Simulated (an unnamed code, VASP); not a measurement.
# Cs3LiBr4: PBEsol and r²SCAN

The system is a crystal of composition Cs3LiBr4. A relaxation of cell and atoms at the r²SCAN+rVV10 level (8 atoms, 4×4×4 k mesh) took 45 s in the unnamed code, on 4 threads of an Arm Neoverse V1.

Starting cell: 8 atoms, space group Pm-3m, edges of 6.976 Å, angles of 90°, 42.43 Å³ per atom. Relaxation of cell and atoms, run with the unnamed code. Further output: fields on a grid. Settings: plane waves to 500 eV with PAW; a 4×4×4 k mesh; no spin polarisation. r²SCAN+rVV10 took 45 s on 4 threads of an Arm Neoverse V1. Result: relaxed volume 43.33 Å³/atom, gap 4.07 eV.

The cell is the same as at the start above. Single point with fields on a grid, computed with VASP 6.6.1. Settings: plane waves to 750 eV with PAW (Br, Cs_sv, Li_sv); a 4×4×4 k mesh; no spin polarisation; PBEsol with 1 MPI rank on an AMD EPYC (Zen 5). Result: gap 3.47 eV, pressure 0.1 GPa.

The r²SCAN+rVV10 run was launched with `dft run input.yaml --threads 4 --pin off --max-ram 4608MiB --backend cpu --events-out ev --progress --plain --runs-dir out`.

Times are wall-clock times, each measured once on a host shared with other jobs, which makes it rough. The unnamed code was a development build of December 2026, and later builds may differ in speed. Gaps are read on the k mesh, which can miss the band edges. Results belong to these settings; their convergence is not shown here.
